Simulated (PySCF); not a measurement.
The cost of calculations on C3H10Ge2OSi

C3H10Ge2OSi (SMILES C=C(C=O)[SiH2][GeH2][GeH3]) has 17 atoms, and is taken here as neutral and with spin multiplicity 1. An NMR calculation at the PBE0/6-31G* level (158 basis functions) took 24 s in PySCF, on 1 thread of an Intel Xeon 6975P-C (Granite Rapids). Every run below took under a minute.

Neighbour distances include: Ge–Ge 2.38 Å, Ge–Si 2.35 Å, Si–C 1.90 Å, C–O 1.21 Å. NMR calculations, computed with PySCF 2.14.0 (with in-house routines). Settings: 6-31G* (158 functions); density fitting. Each one ran with 1 thread of an Intel Xeon 6975P-C (Granite Rapids).

Method  Mean C shielding (ppm)  Mean H shielding (ppm)  HOMO–LUMO gap (eV)  Wall time  Notes
B97-2   40.8                    27.51                   5.01                22 s
PBE0    38.6                    27.35                   5.32                24 s       also field gradients

No ratio is drawn from the two times, since the runs differ in settings.

Times are wall-clock times, each measured once on a host shared with other jobs, which makes it rough. Results belong to these settings; their convergence is not shown here.
